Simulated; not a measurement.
Timings for CaSi47C48H: PBE, HSE06 and more

The system is a supercell of composition CaSi47C48H with a charge of +1 per cell. A run at the HSE06 level (97 atoms, 1×1×1 shifted k mesh) needed 6.0 min, on 8 threads of an Intel Xeon Platinum 8259CL (Cascade Lake), building on an earlier run. Every run below took under ten minutes.

Cell: 97 atoms, edges of 10.718, 10.718 and 10.129 Å, angles of 90°, 90° and 120°, 10.39 Å³ per atom. Single points with forces, run with an electronic-structure code. Settings: a 1×1×1 shifted k mesh; spin-polarised; total moment held. Each run used 8 threads of an Intel Xeon Platinum 8259CL (Cascade Lake).

Method  Basis                         Gap (eV)  Largest force (eV/Å)  Net moment (μB)  Wall time  Notes
PBE     PAW (an earlier set), 420 eV  0.38      0.009                 2.00             9.5 s      started from an earlier run
r²SCAN  PAW (an earlier set), 500 eV  0.46      0.465                 2.00             49 s
HSE06   PAW (an earlier set), 420 eV  –         0.299                 –                6.0 min    started from an earlier run; also populations, field gradients and analysis of states

No ratio to PBE is drawn for r²SCAN or HSE06, since the runs differ in settings. At one k point in this cell, the results of HSE06 may be off.

The HSE06 run was launched with:
    dft run input.yaml --threads 8 --pin off --max-ram 18841MiB --backend cpu --events-out ev --progress --plain --runs-dir out

Each time is the wall time of a single run on a host shared with other jobs, which makes it rough. The program was a development build of December 2026, and later builds may differ in speed. With spin, its times can include a search for a lower state. Gaps lie between the cell's highest filled and lowest empty level on the k mesh. The results hold for the settings shown, and need not be converged.
